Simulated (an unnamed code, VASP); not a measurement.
# CuAl3: results and run times by method

The system is a crystal of composition CuAl3. A run at the r²SCAN level (4 atoms, 12×12×12 k mesh) finished in 11 s in the unnamed code, on 1 thread of an Intel Xeon 6975P-C (Granite Rapids).

Starting cell: 4 atoms, space group R-3m, edges of 5.142 Å, angles of 117°, 14.91 Å³ per atom. Relaxation of cell and atoms, run with VASP 6.6.1. Settings: plane waves to 600 eV with PAW (Al, Cu); an 18×18×18 k mesh; no spin polarisation; PBE. Result: relaxed volume 15.47 Å³/atom, no gap.

Another cell: 4 atoms, space group R-3m, edges of 8.696 Å, angles of 19°, 15.23 Å³ per atom. Single point with forces and stress, run with the unnamed code. Settings: plane waves to 500 eV with PAW; a 12×12×12 k mesh; no spin polarisation. r²SCAN took 11 s on 1 thread of an Intel Xeon 6975P-C (Granite Rapids). Result: no gap, pressure −3.1 GPa, largest force 0.045 eV/Å.

The r²SCAN run was launched with `dft run input.yaml --threads 1 --pin off --max-ram 2560MiB --backend cpu --events-out ev --progress --plain --runs-dir out`.

Times are wall-clock times, each measured once on a host shared with other jobs, which makes it rough. The times of the unnamed code are those of a development build of December 2026. Results belong to these settings; their convergence is not shown here.
